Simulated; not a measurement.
# What r²SCAN and CCSD(T) cost for CH4InSi

CH4InSi (SMILES C[SiH+][In]) has 7 atoms, and is taken here with a charge of +1 and with spin multiplicity 3, which need not be its ground state. A run at the CCSD(T)/def2-TZVP level (142 basis functions) needed 4.8 min, on 1 thread of an AMD EPYC (Zen 3). Every run below took under ten minutes.

Neighbour distances: In–Si 2.99 Å, Si–C 1.93 Å, Si–H 1.48 Å, C–H 1.09 Å. Single points, run with an electronic-structure code. Settings: unrestricted. Hardware for each run: 1 thread of an AMD EPYC (Zen 3).

| Method | Basis | Energy (hartree) | Wall time | Notes |
| --- | --- | --- | --- | --- |
| r²SCAN-D4 | def2-SVP (78 functions) | −519.73463 | 11 s | no search from other starts; core potential |
| HF | STO-3G (45 functions) | −6008.00747 | 4.2 s |  |

No cost ratio is given, since the runs differ in settings.

Another geometry was used too. Neighbour distances: In–Si 2.99 Å, Si–C 1.88 Å, Si–H 1.50 Å, C–H 1.10 Å. Single point, computed with an electronic-structure code. Settings: def2-TZVP (142 functions); unrestricted; core potential. CCSD(T) (10 frozen orbitals) took 4.8 min on 1 thread of an AMD EPYC (Zen 3). Result: energy −518.66587 hartree, correlation energy −0.54804 hartree.

The CCSD(T)/def2-TZVP run was launched with `dft run input.yaml --threads 1 --pin off --max-ram 2610MiB --events-out events.jsonl --progress --plain --runs-dir runs`.

Times are wall-clock times, each measured once on a shared host, where other jobs can slow it. The program was a development build of December 2026, and later builds may differ in speed. Unless noted, its times include a search for a lower state from other starts. The results hold for the settings shown, and need not be converged.
